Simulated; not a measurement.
The cost of calculations on C5H6BCl

C5H6BCl (SMILES C#CC(BCl)=CC) has 13 atoms, and is taken here as neutral and with spin multiplicity 1. A run at the CCSD(T)/def2-SVP level (132 basis functions) finished in 19 s, on 4 threads of an Arm Neoverse V1. Every run below took under a minute.

Neighbour distances include: B–Cl 1.75 Å, C–C 1.22 to 1.48 Å, B–C 1.55 Å, C–H 1.07 to 1.10 Å. Single points, computed with an electronic-structure code. Each run used 4 threads of an Arm Neoverse V1.

Method   Basis                       Energy (hartree)  Correlation energy (hartree)  Wall time  Notes
MP2      def2-TZVPP (312 functions)  −678.14835        −1.07589                      10 s       11 frozen orbitals
CCSD(T)  def2-SVP (132 functions)    −677.64065        −0.96217                      19 s       11 frozen orbitals

No cost ratio is given, since the runs differ in settings.

Another geometry was used too. Neighbour distances include: B–Cl 1.70 Å, C–C 1.20 to 1.49 Å, B–C 1.55 Å, C–H 1.05 to 1.09 Å. Single point, run with an electronic-structure code. Settings: def2-SVP (132 functions); no search from other starts. r²SCAN-D4 took 1.7 s on 4 threads of an Arm Neoverse V1. Result: energy −678.67226 hartree.

The CCSD(T)/def2-SVP run was launched with:
    dft run input.yaml --threads 4 --pin off --max-ram 7830MiB --events-out events.jsonl --progress --plain --runs-dir runs

Times are wall-clock times, each measured once on a host shared with other jobs, which makes it rough. The program was a development build of December 2026, and later builds may differ in speed. Unless noted, its times include a search for a lower state from other starts. The results hold for the settings shown, and need not be converged.
